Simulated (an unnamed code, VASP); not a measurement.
# What r²SCAN cost for WHg3N4

The system is a crystal of composition WHg3N4. A relaxation of cell and atoms at the r²SCAN+rVV10 level (8 atoms, 6×6×6 k mesh) took 39 s in the unnamed code, on 4 threads of an Arm Neoverse V2.

Starting cell: 8 atoms, space group I-42m, edges of 6.096 Å, angles of 131.2°, 131.2° and 71.5°, 15.70 Å³ per atom. Relaxation of cell and atoms, run with the unnamed code. Settings: plane waves to 500 eV with PAW; a 6×6×6 k mesh; no spin polarisation. r²SCAN+rVV10 took 39 s on 4 threads of an Arm Neoverse V2. Result: relaxed volume 15.81 Å³/atom, gap 0.08 eV.

The cell is the same as at the start above. Single point with forces and stress, run with VASP 6.6.1. Settings: plane waves to 600 eV with PAW (Hg, N, W_sv); a 6×6×6 k mesh; no spin polarisation; PBEsol with 1 MPI rank on an Intel Xeon (Emerald Rapids). Result: no gap, pressure 1.2 GPa, largest force 0.076 eV/Å.

The r²SCAN+rVV10 run was launched with `dft run input.yaml --threads 4 --pin off --max-ram 4608MiB --backend cpu --events-out ev --progress --plain --runs-dir out`.

Each time is the wall time of a single run on a host shared with other jobs, which makes it rough. The unnamed code was a development build of December 2026, and later builds may differ in speed. Gaps are read on the k mesh, which can miss the band edges. The results hold for the settings shown, and need not be converged.
